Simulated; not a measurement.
# What PBE and CCSD(T) cost for YCl

YCl has 2 atoms, and is taken here with a charge of +1 and with spin multiplicity 2. A run at the CCSD(T)/def2-QZVPP level (151 basis functions) needed 13 s, on one NVIDIA H100 GPU and 2 threads of an AMD EPYC 7R13 (Zen 3). Every run below took under a minute.

Neighbour distances: Y–Cl 2.38 Å. Single points, computed with an electronic-structure code. Settings: unrestricted; core potential.

| Method | Basis | Energy (hartree) | Correlation energy (hartree) | Wall time | Hardware | Notes |
| --- | --- | --- | --- | --- | --- | --- |
| PBE-D4 | def2-TZVPP (98 functions) | −498.13988 | – | 13 s | 2 threads, AMD EPYC 7R13 (Zen 3) |  |
| r²SCAN-D4 | def2-TZVPP (98 functions) | −498.30860 | – | 23 s | 2 threads, AMD EPYC 7R13 (Zen 3) |  |
| B3LYP-D4 | def2-TZVPP (98 functions) | −498.35526 | – | 6.5 s | 2 threads, AMD EPYC 7R13 (Zen 3) |  |
| PBE0-D4 | def2-TZVPP (98 functions) | −498.16194 | – | 8.0 s | 2 threads, AMD EPYC 7R13 (Zen 3) |  |
| ωB97M-V | def2-TZVPP (98 functions) | −498.22495 | – | 43 s | 2 threads, AMD EPYC 7R13 (Zen 3) |  |
| B2PLYP | def2-TZVPP (98 functions) | −498.11611 | – | 12 s | 2 threads, AMD EPYC 7R13 (Zen 3) | 5 frozen orbitals |
| CCSD(T) | def2-TZVPP (98 functions) | −497.67087 | −0.42986 | 12 s | 2 threads, AMD EPYC 7R13 (Zen 3) | 5 frozen orbitals |
| CCSD(T) | def2-QZVPP (151 functions) | −497.75860 | −0.50310 | 13 s | 1 × NVIDIA H100 + 2 threads, AMD EPYC 7R13 (Zen 3) | 5 frozen orbitals |

No ratio to PBE-D4/def2-TZVPP is drawn for the higher levels, because of different hardware or settings or searches for a lower state. A busy host probably lengthened the run of CCSD(T)/def2-QZVPP.

The CCSD(T)/def2-QZVPP run was launched with `dft run in.yaml --threads 2 --pin off --events-out ev --progress --plain --max-ram 32768MiB --backend cuda --devices 0, --max-vram 18GiB`.

Each time is the wall time of a single run on a shared host, where other jobs can slow it. Other jobs may have used the GPU too. The program was a development build of December 2026, and later builds may differ in speed. Unless noted, its times include a search for a lower state from other starts. The results hold for the settings shown, and need not be converged.
